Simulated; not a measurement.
C2H4BF2P: results and run times by method

C2H4BF2P (SMILES C=C(F)B(F)P) has 10 atoms, and is taken here as neutral and with spin multiplicity 1. A run at the CCSD(T)/def2-TZVPP level (253 basis functions) took 2.2 min, on 4 threads of an Intel Xeon Platinum 8259CL (Cascade Lake).

Neighbour distances include: B–P 1.91 Å, C–F 1.35 Å, B–F 1.33 Å, C–C 1.33 Å. Single points, run with an electronic-structure code. Each run used 4 threads of an Intel Xeon Platinum 8259CL (Cascade Lake).

Method        Basis                       Energy (hartree)  Correlation energy (hartree)  HOMO–LUMO gap (eV)  Dipole (D)  Wall time  Notes
BLYP-D4       def2-TZVPP (253 functions)  −644.63520        –                             3.68                –           2.9 s
revPBE-D4     def2-TZVPP (253 functions)  −644.53957        –                             3.72                –           3.2 s
B97M-V        def2-TZVPP (253 functions)  −644.53672        –                             4.21                –           8.5 s
r²SCAN-D4     def2-TZVPP (253 functions)  −644.50967        –                             4.10                1.10        5.0 s      also forces
CAM-B3LYP-D4  def2-TZVPP (253 functions)  −644.58860        –                             8.10                –           4.8 s
HSE06-D4      def2-TZVPP (253 functions)  −644.21222        –                             4.92                –           4.3 s
PBE0-D4       def2-TZVPP (253 functions)  −644.23378        –                             5.69                –           3.4 s
B2PLYP        def2-TZVPP (253 functions)  −644.35370        –                             –                   –           7.5 s      10 frozen orbitals
MP2           def2-QZVPP (475 functions)  −643.70553        −1.14290                      –                   –           31 s       10 frozen orbitals
RPA@PBE       def2-TZVPP (253 functions)  −644.16087        −1.69539                      –                   –           6.5 s      10 frozen orbitals
CCSD(T)       def2-TZVPP (253 functions)  −643.67918        −1.13929                      –                   –           2.2 min    10 frozen orbitals

On like hardware and at like settings, B2PLYP/def2-TZVPP took about 2.6 times as long as BLYP-D4/def2-TZVPP, RPA@PBE/def2-TZVPP about 2.3 times and CCSD(T)/def2-TZVPP about 47 times. No ratio to BLYP-D4/def2-TZVPP is drawn for r²SCAN-D4/def2-TZVPP or MP2/def2-QZVPP, since the runs differ in settings.

The CCSD(T)/def2-TZVPP run was launched with:
    dft run in.yaml --threads 4 --pin off --events-out ev --progress --plain --max-ram 10444MiB

Each time is the wall time of a single run on a shared host, where other jobs can slow it. The program was a development build of December 2026, and later builds may differ in speed. Unless noted, its times include a search for a lower state from other starts. The results hold for the settings shown, and need not be converged.
